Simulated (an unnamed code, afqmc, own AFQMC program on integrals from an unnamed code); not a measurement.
# GeSiH at 13 levels of theory: results, times and hardware

GeSiH has 3 atoms, and is taken here as neutral and with spin multiplicity 4, which need not be its ground state. A run at the CCSD(T)/def2-QZVPP level (189 basis functions) needed 26 s in the unnamed code, on one NVIDIA H100 GPU and 1 thread of an AMD EPYC 7R13 (Zen 3).

Neighbour distances: Ge–Si 2.39 Å, Ge–H 1.59 Å. Single points, computed with the unnamed code. Settings: unrestricted.

| Method | Basis | Energy (hartree) | Correlation energy (hartree) | Wall time | Hardware | Notes |
| --- | --- | --- | --- | --- | --- | --- |
| LDA | cc-pVDZ (50 functions) | −2362.60881 | – | 1.4 s | 1 thread, AMD EPYC 7R13 (Zen 3) |  |
| PBE | cc-pVDZ (50 functions) | −2366.48112 | – | 2.2 s | 1 thread, AMD EPYC 7R13 (Zen 3) |  |
| r²SCAN | cc-pVDZ (50 functions) | −2366.90159 | – | 5.5 s | 1 thread, AMD EPYC 7R13 (Zen 3) |  |
| HF | cc-pVDZ (50 functions) | −2364.75212 | – | 2.4 s | 1 thread, AMD EPYC 7R13 (Zen 3) |  |
| B3LYP | cc-pVDZ (50 functions) | −2367.00643 | – | 1.9 s | 1 thread, AMD EPYC 7R13 (Zen 3) |  |
| PBE0 | cc-pVDZ (50 functions) | −2366.55815 | – | 2.1 s | 1 thread, AMD EPYC 7R13 (Zen 3) |  |
| ωB97M-V | cc-pVDZ (50 functions) | −2366.79956 | – | 9.0 s | 1 thread, AMD EPYC 7R13 (Zen 3) |  |
| B2PLYP | cc-pVDZ (50 functions) | −2366.39479 | – | 2.7 s | 1 thread, AMD EPYC 7R13 (Zen 3) | 19 frozen orbitals |
| RPA@PBE | cc-pVDZ (50 functions) | −2365.00370 | −0.27720 | 3.5 s | 1 thread, AMD EPYC 7R13 (Zen 3) | 19 frozen orbitals |
| CCSD(T) | def2-TZVPP (104 functions) | −2364.99145 | −0.20397 | 17 s | 1 × NVIDIA H100 + 1 thread, AMD EPYC 7R13 (Zen 3) | 19 frozen orbitals |
| CCSD(T) | def2-QZVPP (189 functions) | −2365.05051 | −0.21300 | 26 s | 1 × NVIDIA H100 + 1 thread, AMD EPYC 7R13 (Zen 3) | 19 frozen orbitals |
| CCSDT(Q) | cc-pVDZ (50 functions) | −2364.92594 | −0.17382 | 25 s | 1 thread, AMD EPYC 7R13 (Zen 3) | 19 frozen orbitals |
| CCSDTQ | cc-pVDZ (50 functions) | −2364.92598 | −0.17386 | 52 s | 1 × NVIDIA H100 + 2 threads, AMD EPYC 7R13 (Zen 3) | 19 frozen orbitals |

No ratio to PBE/cc-pVDZ is drawn for the higher levels, because of different hardware or settings or searches for a lower state.

The geometry is the same as above. Single points, computed with afqmc (an in-house AFQMC program). Settings: cc-pVDZ (50 functions); unrestricted; 9 correlated electrons; integrals made beforehand.

| Method | Energy (hartree) | Hardware | Notes |
| --- | --- | --- | --- |
| AFQMC/HF | −2364.92028 | 1 thread, Arm Neoverse V1 | phaseless, with the HF trial state; statistical error 1.79 millihartree |
| AFQMC/HF | −2364.92206 | 1 × NVIDIA H100 + 2 threads, AMD EPYC 7R13 (Zen 3) | phaseless, with the HF trial state; statistical error 0.85 millihartree |

The CCSD(T)/def2-QZVPP run was launched with `dft run in.yaml --threads 1 --pin off --events-out ev --progress --plain --max-ram 24576MiB --backend cuda --devices 0, --max-vram 18GiB`.

Each time is the wall time of a single run on a host shared with other jobs, which makes it rough. Other jobs may have used the GPU too. The unnamed code was a development build of December 2026, and later builds may differ in speed. Unless noted, its times include a search for a lower state from other starts. The results hold for the settings shown, and need not be converged.
